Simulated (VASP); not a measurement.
# What PBE and r²SCAN cost for GaI

The system is a crystal of composition GaI. A relaxation of cell and atoms at the r²SCAN level (2 atoms, 8×8×8 k mesh) finished in 5.6 min in VASP, with 1 MPI rank on an Intel Xeon Platinum 8488C (Sapphire Rapids).

Starting cell: 2 atoms, space group Fm-3m, edges of 4.707 Å, angles of 60°, 36.86 Å³ per atom. Relaxation of cell and atoms, run with VASP 6.6.1. Settings: plane waves to 550 eV with PAW (Ga_d, I); an 8×8×8 k mesh; no spin polarisation. r²SCAN took 5.6 min with 1 MPI rank on an Intel Xeon Platinum 8488C (Sapphire Rapids). Result: relaxed volume 35.51 Å³/atom, gap 1.64 eV.

The time of r²SCAN includes a first relaxation with PBE, which took 66 s.

Another cell: 2 atoms, space group Fm-3m, edges of 4.686 Å, angles of 60°, 36.38 Å³ per atom. Single point, run with VASP 6.6.1. Settings: plane waves to 500 eV with PAW (Ga_d, I); an 8×8×8 k mesh; no spin polarisation. PBE took 29 s with 1 MPI rank on an AMD EPYC 7R13 (Zen 3). Result: gap 1.50 eV, pressure 0.1 GPa.

A busy host probably lengthened the run of PBE.

Each step of the r²SCAN run was launched with `mpirun -np 1 vasp_std > vasp.out`.

Each time is the wall time of a single run on a shared host, where other jobs can slow it. Gaps are read on the k mesh, which can miss the band edges. The results hold for the settings shown, and need not be converged.
